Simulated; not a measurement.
# BSi2H5O2 at 2 levels of theory: results, times and hardware

BSi2H5O2 (SMILES O=B[SiH2]O[SiH3]) has 10 atoms, and is taken here as neutral and with spin multiplicity 1. A run at the r²SCAN-D4/def2-SVP level (103 basis functions) needed 2.0 s, on 2 threads of an Intel Xeon Platinum 8259CL (Cascade Lake).

Neighbour distances: Si–O 1.62 Å, B–Si 1.95 Å, B–O 1.19 Å, Si–H 1.46 to 1.47 Å. Single points, run with an electronic-structure code. Each run used 2 threads of an Intel Xeon Platinum 8259CL (Cascade Lake).

| Method | Basis | Energy (hartree) | HOMO–LUMO gap (eV) | Wall time | Notes |
| --- | --- | --- | --- | --- | --- |
| r²SCAN-D4 | def2-SVP (103 functions) | −756.92932 | 5.80 | 2.0 s | no search from other starts |
| HF | STO-3G (38 functions) | −746.26073 | – | 0.32 s |  |

No cost ratio is given, since the runs differ in settings.

The r²SCAN-D4/def2-SVP run was launched with `dft run input.yaml --threads 2 --pin off --max-ram 4350MiB --events-out events.jsonl --progress --plain --runs-dir runs`.

Times are wall-clock times, each measured once on a host shared with other jobs, which makes it rough. The program was a development build of December 2026, and later builds may differ in speed. Unless noted, its times include a search for a lower state from other starts. The results hold for the settings shown, and need not be converged.
